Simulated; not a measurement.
Al2B: results and run times by method

Al2B has 3 atoms, and is taken here with a charge of +1 and with spin multiplicity 3, which need not be its ground state. A run at the B2PLYP/def2-QZVPP level (197 basis functions) took 2.4 min, on 1 thread of an Arm Neoverse V2. Every run below took under five minutes.

Neighbour distances: Al–B 2.08 Å. Single points, run with an electronic-structure code. Settings: def2-QZVPP (197 functions); unrestricted. Hardware for each run: 1 thread of an Arm Neoverse V2.

Method   Energy (hartree)  Wall time  Notes
BLYP     −509.34710        62 s
PBE      −509.02520        39 s
B97M-V   −509.22031        2.6 min
r²SCAN   −509.25395        2.8 min
HF       −508.19251        37 s
B3LYP    −509.36978        82 s
PBE0     −509.06097        77 s
ωB97M-V  −509.27837        87 s
B2PLYP   −509.06257        2.4 min    11 frozen orbitals

No ratio to PBE is drawn for the higher levels, because of searches for a lower state. ⟨S²⟩ of the unrestricted determinant reaches 2.95, against 2.00 for a pure spin state.

The B2PLYP run was launched with:
    dft run in.yaml --threads 1 --pin off --events-out ev --progress --plain --max-ram 2393MiB

Times are wall-clock times, each measured once on a host shared with other jobs, which makes it rough. The times of the program are those of a development build of December 2026. Unless noted, its times include a search for a lower state from other starts. Results belong to these settings; their convergence is not shown here.
